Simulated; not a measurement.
# C3H13NSi2: results and run times by method

C3H13NSi2 (SMILES CCC[SiH2]N[SiH3]) has 19 atoms, and is taken here as neutral and with spin multiplicity 1. A run at the CCSD(T)/def2-SVP level (157 basis functions) needed 32 s, on 4 threads of an Arm Neoverse V1. Every run below took under a minute.

Neighbour distances include: Si–N 1.74 to 1.75 Å, Si–C 1.88 Å, C–C 1.53 Å, Si–H 1.49 to 1.50 Å. Single points, run with an electronic-structure code. Hardware for each run: 4 threads of an Arm Neoverse V1.
- MP2 (def2-TZVPP, 390 functions; 14 frozen orbitals): 11 s; energy −754.63563 hartree, correlation energy −0.99784 hartree
- CCSD(T) (def2-SVP, 157 functions; 14 frozen orbitals): 32 s; energy −754.15539 hartree, correlation energy −0.92177 hartree

No ratio is drawn from the two times, since the runs differ in settings.

Another geometry was used too. Neighbour distances include: Si–N 1.73 Å, Si–C 1.90 Å, C–C 1.52 to 1.53 Å, Si–H 1.46 to 1.47 Å. Single point, computed with an electronic-structure code. Settings: def2-SVP (157 functions); no search from other starts. r²SCAN-D4 took 2.5 s on 4 threads of an Arm Neoverse V1. Result: energy −755.44641 hartree.

The CCSD(T)/def2-SVP run was launched with `dft run input.yaml --threads 4 --pin off --max-ram 7830MiB --events-out events.jsonl --progress --plain --runs-dir runs`.

Each time is the wall time of a single run on a host shared with other jobs, which makes it rough. The times of the program are those of a development build of December 2026. Unless noted, its times include a search for a lower state from other starts. The results hold for the settings shown, and need not be converged.
